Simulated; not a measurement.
# What PBEsol and HSE06 cost for Li2HF

The system is a periodic cell of composition Li2HF. A run at the HSE06 level (64 atoms, 1×1×1 k mesh) needed 40 s, on 7 threads of an Arm Neoverse V2. Every run below took under a minute.

Cell: 64 atoms, space group P1, edges of 8.012 Å, angles of 90°, 8.03 Å³ per atom. Single point with forces, populations and analysis of states, run with an electronic-structure code. Settings: plane waves to 420 eV with PAW; a 1×1×1 k mesh; no spin polarisation. HSE06 took 40 s on 7 threads of an Arm Neoverse V2. Result: gap 6.21 eV, largest force 0.065 eV/Å.

Starting cell: 64 atoms, space group P1, edges of 7.988 Å, angles of 90°, 7.96 Å³ per atom. Relaxation of the atoms and part of the cell, computed with an electronic-structure code. Further output: populations. Settings: plane waves to 420 eV with PAW; a 1×1×1 shifted k mesh; no spin polarisation; symmetry off. PBEsol took 15 s on 7 threads of an Arm Neoverse V2. Result: relaxed volume 8.03 Å³/atom, gap 5.38 eV.

The HSE06 run was launched with `dft run in.yaml --threads 7 --pin off --max-ram 13300MiB --runs-dir r --events-out ev --progress --plain`.

Each time is the wall time of a single run on a host shared with other jobs, which makes it rough. The program was a development build of December 2026, and later builds may differ in speed. Gaps are read on the k mesh, which can miss the band edges. The 1×1×1 mesh is coarse, and a denser one would cost more. Results belong to these settings; their convergence is not shown here.
